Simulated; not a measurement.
What PBEsol and HSE06 cost for VSi48C48

The system is a supercell of composition VSi48C48 with a charge of +3 per cell. A run at the HSE06 level (97 atoms, 1×1×1 shifted k mesh) needed 32 s, on one NVIDIA GB200 GPU and 8 threads of an Arm Neoverse V2. Every run below took under a minute.

Cell: 97 atoms, edges of 9.234, 10.663 and 10.076 Å, angles of 90°, 10.23 Å³ per atom. Single point with forces, populations and analysis of states, run with an electronic-structure code. Settings: plane waves to 420 eV with PAW; a 1×1×1 shifted k mesh; spin-polarised; symmetry off. HSE06 took 32 s on one NVIDIA GB200 GPU and 8 threads of an Arm Neoverse V2. Result: largest force 0.322 eV/Å.

At one k point in this cell, the results of HSE06 may be off.

Starting cell: 97 atoms, edges of 9.234, 10.663 and 10.076 Å, angles of 90°, 10.23 Å³ per atom. Its atoms' positions may differ from those above. Relaxation of the atoms, computed with an electronic-structure code. Further output: populations. Settings: plane waves to 420 eV with PAW; a 1×1×1 shifted k mesh; no spin polarisation; symmetry off. PBEsol took 6.5 s on one NVIDIA GB200 GPU and 8 threads of an Arm Neoverse V2. Result: gap 0.19 eV.

The HSE06 run was launched with:
    dft run in.yaml --threads 8 --pin off --max-ram 118750MiB --runs-dir r --events-out ev --progress --plain --backend cuda --devices 0, --max-vram 170GiB

Times are wall-clock times, each measured once on a shared host, where other jobs can slow it. Other jobs may have used the GPU too. The program was a development build of December 2026, and later builds may differ in speed. With spin, its times can include a search for a lower state. Gaps lie between the cell's highest filled and lowest empty level on the k mesh. The results hold for the settings shown, and need not be converged.
